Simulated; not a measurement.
# How long does HSE06 take for Mo31S64?

The system is a supercell of composition Mo31S64. A run at the HSE06 level (95 atoms, 1×1×1 shifted k mesh) took 33 s, on one NVIDIA H100 GPU and 4 threads of an AMD EPYC 7R13 (Zen 3), building on an earlier run.

Cell: 95 atoms, edges of 12.489, 12.489 and 12.083 Å, angles of 90°, 90° and 120°, 17.18 Å³ per atom. Single points with forces, run with an electronic-structure code. Settings: no spin polarisation. Each run used one NVIDIA H100 GPU and 4 threads of an AMD EPYC 7R13 (Zen 3).

| Method | Basis | k mesh | Gap (eV) | Largest force (eV/Å) | Wall time | Notes |
| --- | --- | --- | --- | --- | --- | --- |
| PBE | PAW (an earlier set), 420 eV | 2×2×2 shifted | 0.27 | 0.201 | 15 s | started from an earlier run; also populations and analysis of states |
| r²SCAN | PAW (an earlier set), 500 eV | 1×1×1 shifted | 0.37 | 0.221 | 4.5 s |  |
| HSE06 | PAW (an earlier set), 420 eV | 1×1×1 shifted | 0.73 | 0.584 | 33 s | started from an earlier run; also populations and analysis of states |

No ratio to PBE is drawn for r²SCAN or HSE06, since the runs differ in settings.

Each time is the wall time of a single run on a shared host, where other jobs can slow it. Other jobs may have used the GPU too. The times of the program are those of a development build of December 2026. Gaps lie between the cell's highest filled and lowest empty level on the k mesh. The results hold for the settings shown, and need not be converged.
